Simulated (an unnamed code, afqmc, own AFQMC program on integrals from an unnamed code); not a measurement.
# Timings for Se2: PBE, CCSD(T) and more

Se2 has 2 atoms, and is taken here with a charge of +1 and with spin multiplicity 4, which need not be its ground state. A run at the CCSD(T)/def2-QZVPP level (178 basis functions) finished in 1.9 min in the unnamed code, on 1 thread of an Arm Neoverse V1.

Neighbour distances: Se–Se 2.31 Å. Single points, computed with the unnamed code. Settings: unrestricted. Each one ran with 1 thread of an Arm Neoverse V1.

| Method | Basis | Energy (hartree) | Correlation energy (hartree) | Wall time | Notes |
| --- | --- | --- | --- | --- | --- |
| BLYP | def2-QZVPP (178 functions) | −4802.93036 | – | 9.5 s |  |
| PBE | def2-QZVPP (178 functions) | −4802.12471 | – | 9.0 s |  |
| B97M-V | def2-QZVPP (178 functions) | −4801.95203 | – | 30 s |  |
| r²SCAN | def2-QZVPP (178 functions) | −4802.81177 | – | 21 s |  |
| HF | def2-QZVPP (178 functions) | −4799.47122 | – | 33 s |  |
| B3LYP | def2-QZVPP (178 functions) | −4802.90596 | – | 17 s |  |
| PBE0 | def2-QZVPP (178 functions) | −4802.26681 | – | 12 s |  |
| ωB97M-V | def2-QZVPP (178 functions) | −4802.56116 | – | 30 s |  |
| B2PLYP | def2-QZVPP (178 functions) | −4802.01020 | – | 18 s | 28 frozen orbitals |
| CCSD(T) | def2-QZVPP (178 functions) | −4799.75878 | −0.28751 | 1.9 min | 28 frozen orbitals |
| CCSDT(Q) | cc-pVDZ (54 functions) | −4799.51430 | −0.20618 | 16 s | 28 frozen orbitals |

No ratio to PBE/def2-QZVPP is drawn for the higher levels, because of different settings or searches for a lower state.

The geometry is the same as above. Single point, computed with afqmc (an in-house AFQMC program). Settings: cc-pVDZ (54 functions); unrestricted; 11 correlated electrons; integrals made beforehand. AFQMC/HF (phaseless, with the HF trial state; statistical error 2.03 millihartree) result: energy −4799.50828 hartree.

The CCSD(T)/def2-QZVPP run was launched with `dft run in.yaml --threads 1 --pin off --events-out ev --progress --plain --max-ram 1843MiB`.

Each time is the wall time of a single run on a host shared with other jobs, which makes it rough. The times of the unnamed code are those of a development build of December 2026. Unless noted, its times include a search for a lower state from other starts. Results belong to these settings; their convergence is not shown here.
